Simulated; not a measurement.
# Be6S6: results and run times by method

Be6S6 has 12 atoms, and is taken here as neutral and with spin multiplicity 3, which need not be its ground state. A run at the PBE0-D4/def2-TZVP level (336 basis functions) took 84 s, on 4 threads of an Arm Neoverse V2.

Neighbour distances: Be–S 1.90 Å. Single points, computed with an electronic-structure code. Settings: def2-TZVP (336 functions); unrestricted; no search from other starts. Each one ran with 4 threads of an Arm Neoverse V2.

| Method | Energy (hartree) | Wall time | Notes |
| --- | --- | --- | --- |
| PBE-D4 | −2476.91724 | 55 s | started from an earlier run |
| r²SCAN-D4 | −2477.90149 | 98 s | started from an earlier run |
| PBE0-D4 | −2477.12844 | 84 s |  |

No ratio to PBE-D4 is drawn for r²SCAN-D4 or PBE0-D4, because of different settings or a start from an earlier run.

The PBE0-D4 run was launched with `dft run in.yaml --threads 4 --pin off --events-out ev --progress --plain --max-ram 4787MiB`.

Each time is the wall time of a single run on a shared host, where other jobs can slow it. The times of the program are those of a development build of December 2026. Results belong to these settings; their convergence is not shown here.
